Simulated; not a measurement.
CH3Cl2Sc at 2 levels of theory: results, times and hardware

CH3Cl2Sc has 7 atoms, and is taken here as neutral and with spin multiplicity 1. A run at the r²SCAN-D4/def2-SVP level (96 basis functions) needed 3.9 s, on 2 threads of an Intel Xeon Platinum 8259CL (Cascade Lake). Every run below took under ten seconds.

Neighbour distances: Sc–Cl 2.56 to 2.82 Å, C–Cl 1.77 Å, C–H 1.09 Å. Single points, computed with an electronic-structure code. Each run used 2 threads of an Intel Xeon Platinum 8259CL (Cascade Lake).

Method     Basis                    Energy (hartree)  HOMO–LUMO gap (eV)  Wall time  Notes
r²SCAN-D4  def2-SVP (96 functions)  −1720.46567       0.31                3.9 s      no search from other starts
HF         STO-3G (44 functions)    −1700.53634       –                   0.63 s

No cost ratio is given, since the runs differ in settings.

The r²SCAN-D4/def2-SVP run was launched with:
    dft run input.yaml --threads 2 --pin off --max-ram 5220MiB --events-out events.jsonl --progress --plain --runs-dir runs

Each time is the wall time of a single run on a shared host, where other jobs can slow it. The program was a development build of December 2026, and later builds may differ in speed. Unless noted, its times include a search for a lower state from other starts. Results belong to these settings; their convergence is not shown here.
